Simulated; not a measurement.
# Be2O3 at 8 levels of theory: results, times and hardware

Be2O3 has 5 atoms, and is taken here as neutral and with spin multiplicity 5, which need not be its ground state. A run at the RPA@PBE/def2-TZVP level (131 basis functions) finished in 1.9 s, on 4 threads of an Arm Neoverse V1, building on an earlier run. Every run below took under ten seconds.

Neighbour distances: Be–O 1.63 Å, Be–Be 2.06 Å. Single points, computed with an electronic-structure code. Settings: def2-TZVP (131 functions); unrestricted; no search from other starts; started from an earlier run. Each one ran with 4 threads of an Arm Neoverse V1.

| Method | Energy (hartree) | Correlation energy (hartree) | Wall time | Notes |
| --- | --- | --- | --- | --- |
| PBE-D4 | −254.89033 | – | 1.2 s |  |
| r²SCAN-D4 | −255.05029 | – | 2.6 s |  |
| BHLYP-D4 | −255.02812 | – | 6.0 s |  |
| PBE0-D4 | −254.86037 | – | 3.1 s |  |
| r²SCANh-D4 | −255.02426 | – | 6.0 s |  |
| PBE-QIDH | −254.79356 | – | 5.5 s | 3 frozen orbitals |
| MP2 | −254.59016 | −0.69649 | 1.5 s | 3 frozen orbitals |
| RPA@PBE | −255.09104 | −1.34194 | 1.9 s | 3 frozen orbitals |

No ratio to PBE-D4 is drawn for the higher levels, because of a start from an earlier run.

The RPA@PBE run was launched with `dft run in.yaml --threads 4 --pin off --events-out ev --progress --plain --max-ram 3916MiB`.

Times are wall-clock times, each measured once on a shared host, where other jobs can slow it. The program was a development build of December 2026, and later builds may differ in speed. Results belong to these settings; their convergence is not shown here.
